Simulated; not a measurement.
# C2H3BZn at 3 levels of theory: results, times and hardware

C2H3BZn has 7 atoms, and is taken here as neutral and with spin multiplicity 1. A run at the CCSD(T)/def2-TZVP level (159 basis functions) needed 2.0 min, on 2 threads of an Arm Neoverse N1. Every run below took under five minutes.

Neighbour distances include: Zn–B 2.36 Å, C–C 1.22 Å, B–C 1.52 Å, C–H 1.07 Å. Single points, computed with an electronic-structure code. Hardware for each run: 2 threads of an Arm Neoverse N1.
- PBE0 (def2-TZVPD, 189 functions; also forces): 11 s; energy −1881.82724 hartree, HOMO–LUMO gap 4.23 eV, dipole 2.15 D
- CCSD(T) (def2-TZVP, 159 functions; 8 frozen orbitals): 2.0 min; energy −1880.96985 hartree, correlation energy −1.05217 hartree

No cost ratio is given, since the runs differ in settings.

Another geometry was used too. Neighbour distances include: Zn–B 2.08 Å, C–C 1.21 Å, B–C 1.53 Å, C–H 1.05 Å. Single point, computed with an electronic-structure code. Settings: def2-SVP (88 functions); no search from other starts. r²SCAN-D4 took 2.8 s on 2 threads of an Arm Neoverse N1. Result: energy −1881.74894 hartree.

The CCSD(T)/def2-TZVP run was launched with `dft run input.yaml --threads 2 --pin off --max-ram 4350MiB --events-out events.jsonl --progress --plain --runs-dir runs`.

Times are wall-clock times, each measured once on a shared host, where other jobs can slow it. The times of the program are those of a development build of December 2026. Unless noted, its times include a search for a lower state from other starts. The results hold for the settings shown, and need not be converged.
